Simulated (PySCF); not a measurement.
# How long does PBE0 take for C2H6Cl2Ga2?

C2H6Cl2Ga2 (SMILES C=[CH][GaH-]1[Cl+][GaH2-][Cl+]1) has 12 atoms, and is taken here as neutral and with spin multiplicity 1. A TDDFT calculation at the PBE0/def2-SVPD level (218 basis functions) needed 27 s in PySCF, on 1 thread of an AMD EPYC 9R14 (Zen 4). Every run below took under a minute.

Neighbour distances include: Ga–Cl 2.27 to 2.33 Å, Ga–C 2.00 Å, C–C 1.33 Å, Ga–H 1.55 to 1.56 Å. TDDFT calculations with polarisability, computed with PySCF 2.14.0 (with in-house routines). Settings: density fitting. Each run used 1 thread of an AMD EPYC 9R14 (Zen 4).
- BP86 (def2-SVP, 158 functions; 1 singlet and 5 triplets; Tamm–Dancoff; continuum solvent, chloroform): 9.5 s; lowest singlet excitation 5.07 eV, HOMO–LUMO gap 4.97 eV
- PBE0 (def2-SVPD, 218 functions; 6 singlets and 2 triplets): 27 s; lowest singlet excitation 5.68 eV, HOMO–LUMO gap 6.95 eV

No ratio is drawn from the two times, since the runs differ in settings.

Each time is the wall time of a single run on a shared host, where other jobs can slow it. The results hold for the settings shown, and need not be converged.
